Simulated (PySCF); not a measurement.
# What BP86 and PBE0 cost for CH3FeNO3

CH3FeNO3 (SMILES C[N]=[Fe](=[O])(=[O])=[O]) has 9 atoms, and is taken here as neutral and with spin multiplicity 1. A run at the PBE0-D3(BJ)/ma-def2-SVP level (140 basis functions) finished in 20 s in PySCF, on 1 thread of an Arm Neoverse V2. Every run below took under a minute.

Neighbour distances: Fe–O 1.58 to 1.60 Å, Fe–N 1.68 Å, C–N 1.41 Å, C–H 1.11 to 1.13 Å. Single points, computed with PySCF 2.14.0 (with in-house routines). Settings: density fitting. Each run used 1 thread of an Arm Neoverse V2.

| Method | Basis | Energy (hartree) | HOMO–LUMO gap (eV) | Dipole (D) | Wall time | Notes |
| --- | --- | --- | --- | --- | --- | --- |
| BP86-D3(BJ) | def2-SVP (116 functions) | −1583.77960 | 0.82 | 5.14 | 4.2 s | continuum solvent, acetonitrile |
| PBE0-D3(BJ) | ma-def2-SVP (140 functions) | −1582.82611 | 2.59 | 4.38 | 20 s |  |

No ratio is drawn from the two times, since the runs differ in settings.

Each time is the wall time of a single run on a shared host, where other jobs can slow it. Results belong to these settings; their convergence is not shown here.
